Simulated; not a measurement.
C2H3Al2Cl: results and run times by method

C2H3Al2Cl (SMILES C#[C][Al]([AlH2])[Cl]) has 8 atoms, and is taken here as neutral and with spin multiplicity 1. A run at the CCSD(T)/def2-TZVPP level (230 basis functions) took 64 s, on 2 threads of an Intel Xeon Platinum 8488C (Sapphire Rapids). Every run below took under five minutes.

Neighbour distances include: Al–Cl 2.11 Å, Al–Al 2.59 Å, Al–C 1.90 Å, C–C 1.21 Å. Single points, computed with an electronic-structure code. Each run used 2 threads of an Intel Xeon Platinum 8488C (Sapphire Rapids).

Method      Basis                       Energy (hartree)  Correlation energy (hartree)  HOMO–LUMO gap (eV)  Dipole (D)  Wall time  Notes
LDA         def2-TZVPP (230 functions)  −1018.79440       –                             2.56                –           1.5 s
BLYP-D4     def2-TZVPP (230 functions)  −1023.11734       –                             2.69                –           2.5 s
B97M-V      def2-TZVPP (230 functions)  −1022.89923       –                             2.89                –           7.5 s
r²SCAN-D4   def2-TZVPP (230 functions)  −1022.99222       –                             3.05                1.74        6.0 s      also forces
HSE06-D4    def2-TZVPP (230 functions)  −1022.62559       –                             3.68                –           3.8 s
PBE0-D4     def2-TZVPP (230 functions)  −1022.65020       –                             4.44                –           3.4 s
r²SCANh-D4  def2-TZVPP (230 functions)  −1022.98294       –                             3.70                –           5.5 s
PBE-QIDH    def2-TZVPP (230 functions)  −1022.37124       –                             –                   –           6.5 s      17 frozen orbitals
MP2         def2-QZVPP (414 functions)  −1021.59497       −0.67702                      –                   –           24 s       17 frozen orbitals
RPA@PBE     def2-TZVPP (230 functions)  −1021.91034       −1.07808                      –                   –           5.0 s      17 frozen orbitals
CCSD(T)     def2-TZVPP (230 functions)  −1021.59440       −0.70603                      –                   –           64 s       17 frozen orbitals

At the same numerical settings on the same kind of machine, PBE-QIDH/def2-TZVPP took about 4.3 times as long as LDA/def2-TZVPP, RPA@PBE/def2-TZVPP about 3.3 times and CCSD(T)/def2-TZVPP about 42 times. No ratio to LDA/def2-TZVPP is drawn for r²SCAN-D4/def2-TZVPP or MP2/def2-QZVPP, since the runs differ in settings.

The CCSD(T)/def2-TZVPP run was launched with:
    dft run in.yaml --threads 2 --pin off --events-out ev --progress --plain --max-ram 4352MiB

Times are wall-clock times, each measured once on a shared host, where other jobs can slow it. The program was a development build of December 2026, and later builds may differ in speed. Unless noted, its times include a search for a lower state from other starts. The results hold for the settings shown, and need not be converged.
